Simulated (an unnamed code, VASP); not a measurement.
How long does HSE06 take for Mg31S33?

The system is a supercell of composition Mg31S33. A run at the HSE06 level (64 atoms, 1×1×1 shifted k mesh) took 13 s in the unnamed code, on one NVIDIA GB200 GPU and 8 threads of an Arm Neoverse V2.

Cell: 64 atoms, edges of 10.364 Å, angles of 90°, 17.39 Å³ per atom. Single point with forces, populations and analysis of states, run with the unnamed code. Settings: plane waves to 420 eV with PAW; a 1×1×1 shifted k mesh; no spin polarisation; symmetry off. HSE06 took 13 s on one NVIDIA GB200 GPU and 8 threads of an Arm Neoverse V2. Result: gap 2.31 eV, largest force 0.548 eV/Å.

The forces show that the atoms are well away from equilibrium.

The cell is the same as above. Single point with forces, stress and fields on a grid, run with VASP 6.6.1. Settings: plane waves to 520 eV with PAW (Mg, S); a 1×1×1 shifted k mesh; no spin polarisation; symmetry off; PBEsol with 1 MPI rank on a virtual AMD Turin. Result: gap 1.25 eV, pressure 0.5 GPa, largest force 0.185 eV/Å.

A busy host probably lengthened the run of PBEsol.

The HSE06 run was launched with:
    dft run in.yaml --threads 8 --pin off --max-ram 118750MiB --runs-dir r --events-out ev --progress --plain --backend cuda --devices 0, --max-vram 170GiB

Each time is the wall time of a single run on a shared host, where other jobs can slow it. Other jobs may have used the GPU too. The unnamed code was a development build of December 2026, and later builds may differ in speed. Gaps lie between the cell's highest filled and lowest empty level on the k mesh. Results belong to these settings; their convergence is not shown here.
